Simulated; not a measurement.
# How long does CCSD(T) take for BSiH5O?

BSiH5O (SMILES B[OH+][SiH2]) has 8 atoms, and is taken here with a charge of +1 and with spin multiplicity 2. A run at the CCSD(T)/def2-SVP level (71 basis functions) needed 3.9 s, on 1 thread of an Intel Xeon 6975P-C (Granite Rapids). Every run below took under ten seconds.

Neighbour distances include: Si–O 1.88 Å, B–O 1.43 Å, Si–H 1.48 to 1.49 Å, O–H 0.98 Å. Single points, run with an electronic-structure code. Settings: unrestricted. Each run used 1 thread of an Intel Xeon 6975P-C (Granite Rapids).

| Method | Basis | Energy (hartree) | Correlation energy (hartree) | Wall time | Notes |
| --- | --- | --- | --- | --- | --- |
| PBE0 | def2-TZVPD (165 functions) | −392.07143 | – | 4.5 s | also forces |
| MP2 | def2-TZVPP (174 functions) | −391.62154 | −0.43157 | 4.8 s | 7 frozen orbitals |
| CCSD(T) | def2-SVP (71 functions) | −391.35669 | −0.39258 | 3.9 s | 7 frozen orbitals |

No ratio to PBE0/def2-TZVPD is drawn for MP2/def2-TZVPP or CCSD(T)/def2-SVP, since the runs differ in settings.

Another geometry was used too. Neighbour distances include: Si–O 1.87 Å, B–O 1.37 Å, Si–H 1.45 to 1.46 Å, O–H 0.97 Å. Single point, computed with an electronic-structure code. Settings: def2-SVP (71 functions); unrestricted; no search from other starts. r²SCAN-D4 took 1.4 s on 1 thread of an Intel Xeon 6975P-C (Granite Rapids). Result: energy −392.00301 hartree.

The CCSD(T)/def2-SVP run was launched with `dft run input.yaml --threads 1 --pin off --max-ram 2610MiB --events-out events.jsonl --progress --plain --runs-dir runs`.

Times are wall-clock times, each measured once on a shared host, where other jobs can slow it. The program was a development build of December 2026, and later builds may differ in speed. Unless noted, its times include a search for a lower state from other starts. The results hold for the settings shown, and need not be converged.
